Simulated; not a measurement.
# The cost of calculations on CH4AlGaSn

CH4AlGaSn has 8 atoms, and is taken here as neutral and with spin multiplicity 1. A run at the r²SCAN-D4/def2-SVP level (110 basis functions) took 2.4 s, on 2 threads of an Arm Neoverse V1.

Neighbour distances include: Al–Sn 3.08 Å, Sn–C 2.31 Å, Ga–Al 2.71 Å, Al–C 1.98 Å. No bond of normal length joins CH2AlGaSn, H and H, which come within 2.19 Å. Single points, run with an electronic-structure code. Hardware for each run: 2 threads of an Arm Neoverse V1.
- r²SCAN-D4 (def2-SVP, 110 functions; no search from other starts; core potential): 2.4 s; energy −2421.70999 hartree
- HF (STO-3G, 63 functions): 4.8 s; energy −8142.69185 hartree

No cost ratio is given, since the runs differ in settings.

The r²SCAN-D4/def2-SVP run was launched with `dft run input.yaml --threads 2 --pin off --max-ram 4350MiB --events-out events.jsonl --progress --plain --runs-dir runs`.

Each time is the wall time of a single run on a shared host, where other jobs can slow it. The program was a development build of December 2026, and later builds may differ in speed. Unless noted, its times include a search for a lower state from other starts. Results belong to these settings; their convergence is not shown here.
